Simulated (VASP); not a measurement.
How long does r²SCAN take for Rh?

The system is a crystal of composition Rh. A relaxation of cell and atoms at the r²SCAN level (2 atoms, 8×8×8 k mesh) needed 18 min in VASP, with 1 MPI rank on an Intel Xeon 6975P-C (Granite Rapids).

Starting cell: 2 atoms, space group I4_1/amd, edges of 3.561 Å, angles of 97.4°, 97.4° and 137.8°, 14.15 Å³ per atom. Relaxations of cell and atoms, computed with VASP 6.6.1. Settings: an 8×8×8 k mesh; no spin polarisation. Each run used 1 MPI rank on an Intel Xeon 6975P-C (Granite Rapids).

Method  Basis                   Relaxed volume (Å³/atom)  Gap (eV)  Wall time
PBEsol  PAW (Rh_pv), 500 eV     14.97                     none      1.7 min
r²SCAN  PAW (Rh_sv_GW), 680 eV  15.21                     none      18 min

No ratio is drawn from the two times, since the runs differ in settings. The time of r²SCAN includes a first relaxation with PBE, which took 4.6 min.

Each step of the r²SCAN run was launched with:
    mpirun -np 1 vasp_std > vasp.out

Each time is the wall time of a single run on a host shared with other jobs, which makes it rough. The results hold for the settings shown, and need not be converged.
